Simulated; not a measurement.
# The cost of calculations on GaSiPHF

GaSiPHF (SMILES [F][Ga+][Si-]=P) has 5 atoms, and is taken here as neutral and with spin multiplicity 3, which need not be its ground state. A run at the r²SCAN-D4/def2-SVP level (87 basis functions) took 3.9 s, on 2 threads of an Intel Xeon Platinum 8259CL (Cascade Lake). Every run below took under a minute.

Neighbour distances: Ga–Si 2.82 Å, Ga–F 1.85 Å, Si–P 2.26 Å, P–H 1.41 Å. Single points, computed with an electronic-structure code. Settings: unrestricted. Each one ran with 2 threads of an Intel Xeon Platinum 8259CL (Cascade Lake).
- r²SCAN-D4 (def2-SVP, 87 functions; no search from other starts): 3.9 s; energy −2655.46407 hartree
- HF (STO-3G, 42 functions): 19 s; energy −2622.01986 hartree

No cost ratio is given, since the runs differ in settings. ⟨S²⟩ of the unrestricted determinant reaches 2.91, against 2.00 for a pure spin state.

The r²SCAN-D4/def2-SVP run was launched with `dft run input.yaml --threads 2 --pin off --max-ram 4350MiB --events-out events.jsonl --progress --plain --runs-dir runs`.

Each time is the wall time of a single run on a shared host, where other jobs can slow it. The times of the program are those of a development build of December 2026. Unless noted, its times include a search for a lower state from other starts. The results hold for the settings shown, and need not be converged.
